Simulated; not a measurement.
H4Te at 10 levels of theory: results, times and hardware

H4Te (SMILES [H][H].[TeH2]) has 5 atoms, and is taken here as neutral and with spin multiplicity 1. A run at the CCSD(T)/def2-TZVPPD level (127 basis functions) finished in 7.0 s, on 2 threads of an Intel Xeon 6975P-C (Granite Rapids).

Neighbour distances: Te–H 1.66 Å, H–H 0.75 Å. No bond of normal length joins H2 and H2Te, which come within 3.24 Å. Single points, run with an electronic-structure code. Settings: core potential. Each one ran with 2 threads of an Intel Xeon 6975P-C (Granite Rapids).

Method     Basis                        Energy (hartree)  Correlation energy (hartree)  HOMO–LUMO gap (eV)  Wall time  Notes
BLYP-D4    def2-TZVPPD (127 functions)  −270.32929        –                             –                   0.80 s
PBE-D4     def2-TZVPPD (127 functions)  −270.36753        –                             –                   0.50 s
B97M-V     def2-TZVPPD (127 functions)  −270.37544        –                             –                   2.9 s
r²SCAN-D4  def2-TZVPPD (127 functions)  −270.48569        –                             –                   0.80 s
B3LYP-D4   def2-TZVPPD (127 functions)  −270.48884        –                             –                   0.65 s
PBE0-D4    def2-TZVPPD (127 functions)  −270.38964        –                             5.85                0.85 s
ωB97M-V    def2-TZVPPD (127 functions)  −270.33505        –                             –                   2.2 s
B2PLYP     def2-TZVPPD (127 functions)  −270.20231        –                             –                   1.6 s      4 frozen orbitals
MP2        def2-QZVPPD (223 functions)  −269.96107        −0.67237                      –                   4.1 s      4 frozen orbitals
CCSD(T)    def2-TZVPPD (127 functions)  −269.80572        −0.51940                      –                   7.0 s      4 frozen orbitals

With matching settings and hardware, ωB97M-V/def2-TZVPPD took about 0.76 times as long as B97M-V/def2-TZVPPD, B2PLYP/def2-TZVPPD about 0.54 times and CCSD(T)/def2-TZVPPD about 2.4 times. A ratio under one can come from fewer iterations or a quieter host. No ratio to B97M-V/def2-TZVPPD is drawn for B3LYP-D4/def2-TZVPPD, PBE0-D4/def2-TZVPPD or MP2/def2-QZVPPD, because of different settings or a very short run.

The CCSD(T)/def2-TZVPPD run was launched with:
    dft run in.yaml --threads 2 --pin off --events-out ev --progress --plain --max-ram 5222MiB

Times are wall-clock times, each measured once on a shared host, where other jobs can slow it. The program was a development build of December 2026, and later builds may differ in speed. Unless noted, its times include a search for a lower state from other starts. Results belong to these settings; their convergence is not shown here.
